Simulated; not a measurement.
# CH2FSi2: results and run times by method

CH2FSi2 (SMILES F[Si][CH][SiH]) has 6 atoms, and is taken here as neutral and with spin multiplicity 2. A run at the r²SCAN-D4/def2-SVP level (74 basis functions) finished in 5.4 s, on 1 thread of an Arm Neoverse V1.

Neighbour distances: Si–F 1.99 Å, Si–C 1.81 to 1.82 Å, Si–H 1.47 Å, C–H 1.08 Å. Single points, run with an electronic-structure code. Settings: unrestricted. Each one ran with 1 thread of an Arm Neoverse V1.
- r²SCAN-D4 (def2-SVP, 74 functions; no search from other starts): 5.4 s; energy −717.64604 hartree
- HF (STO-3G, 30 functions): 0.44 s; energy −707.63560 hartree

No ratio is drawn from the two times, since the runs differ in settings.

The r²SCAN-D4/def2-SVP run was launched with `dft run input.yaml --threads 1 --pin off --max-ram 2610MiB --events-out events.jsonl --progress --plain --runs-dir runs`.

Times are wall-clock times, each measured once on a shared host, where other jobs can slow it. The program was a development build of December 2026, and later builds may differ in speed. Unless noted, its times include a search for a lower state from other starts. The results hold for the settings shown, and need not be converged.
